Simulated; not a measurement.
What wPBEh and ωB97X cost for CH4BClOS

CH4BClOS has 9 atoms, and is taken here with a charge of +1 and with spin multiplicity 2. A run at the ωB97X/6-31G level (61 basis functions) took 10 s, on 4 threads of an Arm Neoverse V1.

Neighbour distances include: C–Cl 1.85 Å, B–S 1.77 Å, C–O 1.37 Å, B–C 1.57 Å. Single points with forces, computed with an electronic-structure code. Settings: unrestricted. Each run used 4 threads of an Arm Neoverse V1.

Method  Basis                        Energy (hartree)  Wall time
wPBEh   aug-cc-pVTZ (330 functions)  −998.31437        38 s
ωB97X   6-31G (61 functions)         −998.41706        10 s

No cost ratio is given, since the runs differ in settings.

The ωB97X/6-31G run was launched with:
    dft run in.yaml --threads 4 --pin off --events-out ev --progress --plain --max-ram 10444MiB

Each time is the wall time of a single run on a shared host, where other jobs can slow it. The times of the program are those of a development build of December 2026. Unless noted, its times include a search for a lower state from other starts. The results hold for the settings shown, and need not be converged.
